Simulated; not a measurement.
Timings for AlH5O2F2: PBE and PBE0

AlH5O2F2 has 10 atoms, and is taken here as neutral and with spin multiplicity 1. A run at the PBE0-D4/def2-SVP level (99 basis functions) finished in 76 s, on 4 threads of an Intel Xeon at 2.5 GHz.

Neighbour distances at the start: Al–O 1.71 Å, Al–H 1.54 Å, F–H 0.92 Å, O–H 0.97 Å. No bond of normal length joins AlH3O2, HF and HF, which come within 1.92 Å. Geometry optimisation, computed with an electronic-structure code. Settings: def2-SVP (99 functions). PBE-D4 took 58 s on 2 threads of an Arm Neoverse N1. Result: energy −594.88595 hartree, dipole 2.37 D.

Another geometry was used too. Neighbour distances include: Al–F 1.84 Å, Al–O 1.70 Å, Al–H 1.60 Å, F–H 1.06 Å. No bond of normal length joins AlH4O2F, H and F, which come within 1.13 Å. The geometry need not be a minimum. Single point with forces, computed with an electronic-structure code. Settings: def2-SVP (99 functions); no search from other starts. PBE0-D4 took 76 s on 4 threads of an Intel Xeon at 2.5 GHz. Result: energy −594.88672 hartree.

The PBE0-D4 run was launched with:
    dft run in.yaml --threads 4 --pin off --events-out ev --progress --plain --max-ram 9574MiB

Each time is the wall time of a single run on a host shared with other jobs, which makes it rough. The program was a development build of December 2026, and later builds may differ in speed. Unless noted, its times include a search for a lower state from other starts. Results belong to these settings; their convergence is not shown here.
